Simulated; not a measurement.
# Timings for CH6CuSbSi: HF and r²SCAN

CH6CuSbSi has 10 atoms, and is taken here as neutral and with spin multiplicity 1. A run at the r²SCAN-D4/def2-SVP level (119 basis functions) needed 7.5 s, on 2 threads of an Intel Xeon at 2.5 GHz (Skylake/Cascade Lake). Every run below took under a minute.

Neighbour distances include: Si–Sb 2.72 Å, Cu–Si 2.34 Å, Si–C 1.94 Å, Sb–H 1.73 Å. Single points, run with an electronic-structure code. Each one ran with 2 threads of an Intel Xeon at 2.5 GHz (Skylake/Cascade Lake).

| Method | Basis | Energy (hartree) | Wall time | Notes |
| --- | --- | --- | --- | --- |
| r²SCAN-D4 | def2-SVP (119 functions) | −2211.57526 | 7.5 s | no search from other starts; core potential |
| HF | STO-3G (65 functions) | −8198.10085 | 17 s |  |

No cost ratio is given, since the runs differ in settings.

The r²SCAN-D4/def2-SVP run was launched with `dft run input.yaml --threads 2 --pin off --max-ram 4350MiB --events-out events.jsonl --progress --plain --runs-dir runs`.

Each time is the wall time of a single run on a shared host, where other jobs can slow it. The program was a development build of December 2026, and later builds may differ in speed. Unless noted, its times include a search for a lower state from other starts. The results hold for the settings shown, and need not be converged.
